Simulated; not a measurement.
Timings for C3H4S: PBE, CCSD(T) and more

C3H4S (SMILES C#CCS) has 8 atoms, and is taken here as neutral and with spin multiplicity 3, which need not be its ground state. A run at the CCSD(T)/cc-pVDZ level (80 basis functions) took 80 s, on 1 thread of an Intel Xeon Platinum 8488C (Sapphire Rapids). Every run below took under five minutes.

Neighbour distances: C–S 1.83 Å, C–C 1.20 to 1.45 Å, S–H 1.34 Å, C–H 1.06 to 1.09 Å. Single points, run with an electronic-structure code. Settings: cc-pVDZ (80 functions); unrestricted. Hardware for each run: 1 thread of an Intel Xeon Platinum 8488C (Sapphire Rapids).

Method   Energy (hartree)  Correlation energy (hartree)  Wall time  Notes
PBE      −514.32333        –                             11 s
revPBE   −514.55152        –                             24 s
r²SCAN   −514.55067        –                             58 s
HF       −513.21635        –                             24 s
B3LYP    −514.66664        –                             13 s
PBE0     −514.36571        –                             13 s
ωB97M-V  −514.56087        –                             72 s
B2PLYP   −514.37384        –                             56 s       8 frozen orbitals
MP2      −513.68905        −0.47269                      27 s       8 frozen orbitals
RPA@PBE  −514.01241        −0.85807                      47 s       8 frozen orbitals
CCSD(T)  −513.76545        −0.54910                      80 s       8 frozen orbitals

No ratio to PBE is drawn for the higher levels, because of different settings or searches for a lower state. MP2 gives 86 % of the correlation energy of CCSD(T).

The CCSD(T) run was launched with:
    dft run in.yaml --threads 1 --pin off --max-ram 2610MiB --events-out events.jsonl --progress --plain --runs-dir runs

Times are wall-clock times, each measured once on a shared host, where other jobs can slow it. The times of the program are those of a development build of December 2026. Unless noted, its times include a search for a lower state from other starts. The results hold for the settings shown, and need not be converged.
